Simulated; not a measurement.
# How long does CCSD(T) take for C4H5ClF2?

C4H5ClF2 (SMILES FC(F)=CCCCl) has 12 atoms, and is taken here as neutral and with spin multiplicity 1. A run at the CCSD(T)/def2-SVP level (127 basis functions) needed 30 s, on 2 threads of an Intel Xeon at 2.7 GHz. Every run below took under a minute.

Neighbour distances: C–Cl 1.81 Å, C–F 1.32 Å, C–C 1.33 to 1.53 Å, C–H 1.09 to 1.10 Å. Single points, run with an electronic-structure code. Hardware for each run: 2 threads of an Intel Xeon at 2.7 GHz.
- MP2 (def2-TZVPP, 298 functions; 11 frozen orbitals): 12 s; energy −814.23058 hartree, correlation energy −1.33891 hartree
- CCSD(T) (def2-SVP, 127 functions; 11 frozen orbitals): 30 s; energy −813.43344 hartree, correlation energy −1.12304 hartree

No ratio is drawn from the two times, since the runs differ in settings.

Another geometry was used too. Neighbour distances: C–Cl 1.79 Å, C–F 1.33 Å, C–C 1.32 to 1.53 Å, C–H 1.08 to 1.09 Å. Single point, computed with an electronic-structure code. Settings: def2-SVP (127 functions); no search from other starts. r²SCAN-D4 took 2.2 s on 2 threads of an Intel Xeon at 2.7 GHz. Result: energy −814.67586 hartree.

The CCSD(T)/def2-SVP run was launched with `dft run input.yaml --threads 2 --pin off --max-ram 4350MiB --events-out events.jsonl --progress --plain --runs-dir runs`.

Times are wall-clock times, each measured once on a host shared with other jobs, which makes it rough. The times of the program are those of a development build of December 2026. Unless noted, its times include a search for a lower state from other starts. The results hold for the settings shown, and need not be converged.
